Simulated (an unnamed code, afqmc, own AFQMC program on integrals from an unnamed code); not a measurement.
How long does CCSD(T) take for HfOF2?

HfOF2 has 4 atoms, and is taken here as neutral and with spin multiplicity 1. A run at the CCSD(T)/def2-QZVPP level (252 basis functions) took 10 s in the unnamed code, on one NVIDIA H100 GPU and 1 thread of an AMD EPYC 7R13 (Zen 3).

Neighbour distances: Hf–F 1.93 Å, Hf–O 1.75 Å. Single points, run with the unnamed code. Settings: core potential.

Method          Basis                       Energy (hartree)  Correlation energy (hartree)  HOMO–LUMO gap (eV)  Wall time  Hardware                                            Notes
LDA             def2-SVP (74 functions)     −320.98373        –                             –                   0.69 s     1 thread, AMD EPYC 7R13 (Zen 3)
PBE             def2-SVP (74 functions)     −322.65633        –                             2.85                1.2 s      1 thread, AMD EPYC 7R13 (Zen 3)
r²SCAN          def2-SVP (74 functions)     −322.79377        –                             –                   2.5 s      1 thread, AMD EPYC 7R13 (Zen 3)
HF              def2-SVP (74 functions)     −321.14941        –                             –                   1.7 s      1 thread, AMD EPYC 7R13 (Zen 3)                     unrestricted
B3LYP           def2-SVP (74 functions)     −322.90302        –                             –                   1.3 s      1 thread, AMD EPYC 7R13 (Zen 3)
PBE0            def2-SVP (74 functions)     −322.60250        –                             5.16                1.3 s      1 thread, AMD EPYC 7R13 (Zen 3)
ωB97M-V         def2-SVP (74 functions)     −322.73622        –                             8.93                6.5 s      1 thread, AMD EPYC 7R13 (Zen 3)
B2PLYP          def2-SVP (74 functions)     −322.51817        –                             –                   2.8 s      1 thread, AMD EPYC 7R13 (Zen 3)                     7 frozen orbitals
RPA@PBE         def2-SVP (74 functions)     −322.05583        −0.97218                      –                   2.7 s      1 thread, AMD EPYC 7R13 (Zen 3)                     7 frozen orbitals
SC-NEVPT2(8,8)  def2-SVP (74 functions)     −321.80242        –                             –                   11 s       1 × NVIDIA H100 + 2 threads, AMD EPYC 7R13 (Zen 3)  frozen core
CCSD(T)         def2-SVP (74 functions)     −321.83244        −0.68304                      –                   2.1 s      1 thread, AMD EPYC 7R13 (Zen 3)                     7 frozen orbitals
CCSD(T)         def2-QZVPP (252 functions)  −322.48806        −0.95394                      –                   10 s       1 × NVIDIA H100 + 1 thread, AMD EPYC 7R13 (Zen 3)   7 frozen orbitals
CCSDT(Q)        def2-SVP (74 functions)     −321.83503        −0.68562                      –                   9.5 s      1 × NVIDIA H100 + 2 threads, AMD EPYC 7R13 (Zen 3)  7 frozen orbitals

On like hardware and at like settings, B2PLYP/def2-SVP took about 2.4 times as long as PBE/def2-SVP, RPA@PBE/def2-SVP about 2.3 times and CCSD(T)/def2-SVP about 1.8 times. No ratio to PBE/def2-SVP is drawn for SC-NEVPT2(8,8)/def2-SVP, CCSD(T)/def2-QZVPP or CCSDT(Q)/def2-SVP, since the runs differ in hardware or settings. CCSDT(Q)/def2-SVP lies 2.59 millihartree below CCSD(T)/def2-SVP.

The geometry is the same as above. Single point, run with afqmc (an in-house AFQMC program). Settings: def2-SVP (74 functions); 24 correlated electrons; integrals made beforehand. AFQMC/HF (phaseless, with the HF trial state; statistical error 3.14 millihartree) result: energy −321.84636 hartree.

The CCSD(T)/def2-QZVPP run was launched with:
    dft run in.yaml --threads 1 --pin off --events-out ev --progress --plain --max-ram 24576MiB --backend cuda --devices 0, --max-vram 18GiB

Times are wall-clock times, each measured once on a shared host, where other jobs can slow it. Other jobs may have used the GPU too. The unnamed code was a development build of December 2026, and later builds may differ in speed. Unless noted, its times include a search for a lower state from other starts. The results hold for the settings shown, and need not be converged.
